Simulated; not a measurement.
C3H7ClGeO: results and run times by method

C3H7ClGeO (SMILES ClC1CO[CH]1[GeH3]) has 13 atoms, and is taken here as neutral and with spin multiplicity 1. A run at the CCSD(T)/def2-SVP level (141 basis functions) finished in 1.8 min, on 2 threads of an AMD EPYC (Zen 3). Every run below took under five minutes.

Neighbour distances include: Ge–C 1.98 Å, C–Cl 1.78 Å, C–O 1.42 to 1.44 Å, C–C 1.53 Å. Single points, run with an electronic-structure code. Hardware for each run: 2 threads of an AMD EPYC (Zen 3).

Method   Basis                       Energy (hartree)  Correlation energy (hartree)  Wall time  Notes
MP2      def2-TZVPP (312 functions)  −2728.61991       −1.18748                      37 s       18 frozen orbitals
CCSD(T)  def2-SVP (141 functions)    −2727.83402       −1.04478                      1.8 min    18 frozen orbitals

No cost ratio is given, since the runs differ in settings.

Another geometry was used too. Neighbour distances include: Ge–C 1.99 Å, C–Cl 1.76 Å, C–O 1.42 to 1.44 Å, C–C 1.52 Å. Single point, computed with an electronic-structure code. Settings: def2-SVP (141 functions); no search from other starts. r²SCAN-D4 took 6.3 s on 2 threads of an AMD EPYC (Zen 3). Result: energy −2730.20135 hartree, HOMO–LUMO gap 5.82 eV.

The CCSD(T)/def2-SVP run was launched with:
    dft run input.yaml --threads 2 --pin off --max-ram 5220MiB --events-out events.jsonl --progress --plain --runs-dir runs

Each time is the wall time of a single run on a shared host, where other jobs can slow it. The program was a development build of December 2026, and later builds may differ in speed. Unless noted, its times include a search for a lower state from other starts. Results belong to these settings; their convergence is not shown here.
